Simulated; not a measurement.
The cost of calculations on C4H5ClN2Si

C4H5ClN2Si (SMILES [SiH3]c1ccnc(Cl)n1) has 13 atoms, and is taken here as neutral and with spin multiplicity 1. A run at the CCSD(T)/def2-SVP level (145 basis functions) needed 73 s, on 2 threads of an Arm Neoverse V1. Every run below took under five minutes.

Neighbour distances include: C–Cl 1.73 Å, Si–C 1.90 Å, C–N 1.32 to 1.34 Å, C–C 1.39 to 1.40 Å. Single points, computed with an electronic-structure code. Hardware for each run: 2 threads of an Arm Neoverse V1.

Method   Basis                       Energy (hartree)  Correlation energy (hartree)  Wall time  Notes
MP2      def2-TZVPP (340 functions)  −1013.13831       −1.31972                      30 s       16 frozen orbitals
CCSD(T)  def2-SVP (145 functions)    −1012.41690       −1.15614                      73 s       16 frozen orbitals

No ratio is drawn from the two times, since the runs differ in settings.

Another geometry was used too. Neighbour distances include: C–Cl 1.71 Å, Si–C 1.90 Å, C–N 1.31 to 1.33 Å, C–C 1.39 Å. Single point, computed with an electronic-structure code. Settings: def2-SVP (145 functions); no search from other starts. r²SCAN-D4 took 5.4 s on 2 threads of an Arm Neoverse V1. Result: energy −1013.97967 hartree, HOMO–LUMO gap 3.66 eV.

The CCSD(T)/def2-SVP run was launched with:
    dft run input.yaml --threads 2 --pin off --max-ram 5220MiB --events-out events.jsonl --progress --plain --runs-dir runs

Times are wall-clock times, each measured once on a host shared with other jobs, which makes it rough. The program was a development build of December 2026, and later builds may differ in speed. Unless noted, its times include a search for a lower state from other starts. Results belong to these settings; their convergence is not shown here.
